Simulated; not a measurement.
# How long does CCSD(T) take for C4H5ClO?

C4H5ClO (SMILES C=C(Cl)C(C)=O) has 11 atoms, and is taken here as neutral and with spin multiplicity 1. A run at the CCSD(T)/def2-TZVPP level (267 basis functions) took 3.9 min, on 4 threads of an Arm Neoverse V2. Every run below took under five minutes.

Neighbour distances: C–Cl 1.72 Å, C–O 1.20 Å, C–C 1.33 to 1.51 Å, C–H 1.08 to 1.09 Å. Single points, run with an electronic-structure code. Each one ran with 4 threads of an Arm Neoverse V2.

| Method | Basis | Energy (hartree) | Correlation energy (hartree) | HOMO–LUMO gap (eV) | Dipole (D) | Wall time | Notes |
| --- | --- | --- | --- | --- | --- | --- | --- |
| PBE-D4 | def2-TZVPP (267 functions) | −690.47688 | – | 3.13 | 3.62 | 2.5 s | also forces |
| r²SCAN-D4 | def2-TZVPP (267 functions) | −690.77962 | – | 3.59 | 3.82 | 4.6 s | also forces |
| PBE0-D4 | def2-TZVPP (267 functions) | −690.52364 | – | 5.77 | – | 3.1 s |  |
| ωB97M-V | def2-TZVPP (267 functions) | −690.82493 | – | 10.25 | 3.85 | 12 s | also forces |
| ωB97X-V | def2-TZVPP (267 functions) | −690.79780 | – | 10.43 | – | 8.0 s |  |
| B2PLYP | def2-TZVPP (267 functions) | −690.61876 | – | – | – | 7.0 s | 10 frozen orbitals |
| MP2 | def2-QZVPP (505 functions) | −689.98787 | −1.14323 | – | – | 30 s | 10 frozen orbitals |
| CCSD(T) | def2-TZVPP (267 functions) | −689.97709 | −1.15539 | – | – | 3.9 min | 10 frozen orbitals |

On like hardware and at like settings, r²SCAN-D4/def2-TZVPP took about 1.9 times as long as PBE-D4/def2-TZVPP, and ωB97M-V/def2-TZVPP about 4.7 times. No ratio to PBE-D4/def2-TZVPP is drawn for the other higher levels, since the runs differ in settings.

The CCSD(T)/def2-TZVPP run was launched with `dft run in.yaml --threads 4 --pin off --events-out ev --progress --plain --max-ram 10444MiB`.

Each time is the wall time of a single run on a shared host, where other jobs can slow it. The program was a development build of December 2026, and later builds may differ in speed. Unless noted, its times include a search for a lower state from other starts. The results hold for the settings shown, and need not be converged.
